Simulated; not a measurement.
C2H6Mg at 7 levels of theory: results, times and hardware

C2H6Mg has 9 atoms, and is taken here with a charge of +1 and with spin multiplicity 2. A run at the MP2/def2-QZVPP level (357 basis functions) needed 11 s, on 4 threads of an Intel Xeon Platinum 8488C (Sapphire Rapids). Every run below took under a minute.

Neighbour distances: Mg–C 2.09 Å, C–H 1.10 Å. Single points, run with an electronic-structure code. Settings: unrestricted. Each run used 4 threads of an Intel Xeon Platinum 8488C (Sapphire Rapids).

Method     Basis                       Energy (hartree)  Correlation energy (hartree)  Wall time  Notes
PBE-D4     def2-TZVPP (178 functions)  −279.36731        –                             1.1 s
r²SCAN-D4  def2-TZVPP (178 functions)  −279.52788        –                             2.1 s
B3LYP-D4   def2-TZVPP (178 functions)  −279.64068        –                             1.5 s
PBE0-D4    def2-TZVPP (178 functions)  −279.39514        –                             1.4 s
ωB97M-V    def2-TZVPP (178 functions)  −279.52241        –                             4.1 s
B2PLYP     def2-TZVPP (178 functions)  −279.45277        –                             2.5 s      3 frozen orbitals
MP2        def2-QZVPP (357 functions)  −279.16254        −0.58956                      11 s       3 frozen orbitals

No ratio to PBE-D4/def2-TZVPP is drawn for the higher levels, because of different settings or searches for a lower state. ⟨S²⟩ of the unrestricted determinant reaches 0.96, against 0.75 for a pure spin state.

The MP2/def2-QZVPP run was launched with:
    dft run in.yaml --threads 4 --pin off --events-out ev --progress --plain --max-ram 10444MiB

Times are wall-clock times, each measured once on a host shared with other jobs, which makes it rough. The times of the program are those of a development build of December 2026. Unless noted, its times include a search for a lower state from other starts. Results belong to these settings; their convergence is not shown here.
